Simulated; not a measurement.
# How long does r²SCAN take for YFeAl?

The system is a crystal of composition YFeAl. A run at the r²SCAN level (6 atoms, 6×6×6 k mesh) finished in 4.2 min, on 1 thread of an AMD EPYC (Zen 3). Every run below took under five minutes.

Cell: 6 atoms, space group Imma, edges of 5.346 Å, angles of 120°, 118° and 91.7°, 18.26 Å³ per atom. Single points with forces and stress, run with an electronic-structure code.

| Method | Basis | k mesh | Gap (eV) | Pressure (GPa) | Largest force (eV/Å) | Net moment (μB) | Wall time | Hardware | Notes |
| --- | --- | --- | --- | --- | --- | --- | --- | --- | --- |
| PBE | PAW, 420 eV | 10×10×10 | none | −4.2 | 0.047 | – | 29 s | 1 thread, Intel Xeon at 2.8 GHz (Skylake/Cascade Lake) | no spin polarisation |
| r²SCAN | PAW, 500 eV | 6×6×6 | none | 1.4 | 0.205 | 3.91 | 4.2 min | 1 thread, AMD EPYC (Zen 3) | spin-polarised; also populations |

No cost ratio is given, since the runs differ in hardware and settings.

The r²SCAN run was launched with `dft run input.yaml --threads 1 --pin off --max-ram 2560MiB --backend cpu --events-out ev --progress --plain --runs-dir out`.

Each time is the wall time of a single run on a shared host, where other jobs can slow it. The program was a development build of December 2026, and later builds may differ in speed. Some runs may not have reached the lowest state. Results belong to these settings; their convergence is not shown here.
